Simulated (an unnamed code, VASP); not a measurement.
# The cost of calculations on SnSeO

The system is a slab of composition SnSeO. A run at the HSE06 level (3 atoms, 6×6×1 k mesh) took 1.7 min in the unnamed code, on 4 threads of an Arm Neoverse V1.

Cell: 3 atoms, edges of 3.517, 3.517 and 29.299 Å, angles of 90°, 90° and 120°. Single points with forces and stress, run with the unnamed code. Settings: no spin polarisation.

| Method | Basis | k mesh | Gap (eV) | Largest force (eV/Å) | Wall time | Hardware | Notes |
| --- | --- | --- | --- | --- | --- | --- | --- |
| PBE | PAW, 420 eV | 6×6×1 | none | 0.695 | 4.0 s | 4 threads, Arm Neoverse V1 |  |
| r²SCAN | PAW, 500 eV | 12×12×1 | 0.15 | 0.001 | 22 s | 2 threads, Arm Neoverse V2 | also bands on a path |
| HSE06 | PAW, 420 eV | 6×6×1 | 0.57 | 0.160 | 1.7 min | 4 threads, Arm Neoverse V1 |  |
| PBE0 | PAW, 420 eV | 6×6×1 | 1.25 | 0.176 | 78 s | 1 × NVIDIA H100 + 2 threads, AMD EPYC 7R13 (Zen 3) | also bands on a path |

No ratio to PBE is drawn for r²SCAN, HSE06 or PBE0, because of different hardware or settings or possibly different loads on the hosts. HSE06 gives a gap of 0.57 eV where PBE gives none.

Another structure of this composition, at the start: 3 atoms, edges of 3.550, 3.550 and 29.299 Å, angles of 90°, 90° and 120°. Relaxations of the atoms and part of the cell, run with the unnamed code. Settings: a 12×12×1 k mesh; no spin polarisation. Hardware for each run: one NVIDIA H100 GPU and 2 threads of an AMD EPYC 7R13 (Zen 3).

| Method | Basis | Gap (eV) | Wall time | Notes |
| --- | --- | --- | --- | --- |
| PBEsol | PAW, 420 eV | none | 54 s | also fields on a grid |
| r²SCAN | PAW, 500 eV | 0.15 | 23 s |  |

No ratio is drawn from the two times, since the runs differ in settings. A busy host probably lengthened the run of r²SCAN.

Cell: 3 atoms, edges of 3.517, 3.517 and 29.299 Å, angles of 90°, 90° and 120°. Single points with forces and stress, computed with VASP 6.6.1. Settings: plane waves to 520 eV with PAW (O, Se, Sn_d); no spin polarisation. Each one ran with 1 MPI rank on an AMD EPYC (Zen 5).

| Method | k mesh | Gap (eV) | Largest force (eV/Å) |
| --- | --- | --- | --- |
| PBE | 12×12×1 | none | 0.520 |
| r²SCAN | 12×12×1 | 0.13 | 0.067 |
| HSE06 | 6×6×1 | 0.55 | 0.184 |

r²SCAN gives a gap of 0.13 eV where PBE gives none.

The starting cell is the same as just above. Relaxation of the atoms and part of the cell, run with the unnamed code. Settings: plane waves to 420 eV with PAW; a 6×6×1 k mesh; no spin polarisation. HSE06 took 2.7 min on one NVIDIA H100 GPU and 2 threads of an AMD EPYC 7R13 (Zen 3). Result: gap 0.58 eV.

The HSE06 (unnamed code, single point) run was launched with `dft run input.yaml --threads 4 --pin off --max-ram 4608MiB --backend cpu --events-out ev --progress --plain --runs-dir out`.

Times are wall-clock times, each measured once on a shared host, where other jobs can slow it. Other jobs may have used the GPU too. The unnamed code was a development build of December 2026, and later builds may differ in speed. Gaps lie between the cell's highest filled and lowest empty level on the k mesh. Results belong to these settings; their convergence is not shown here.
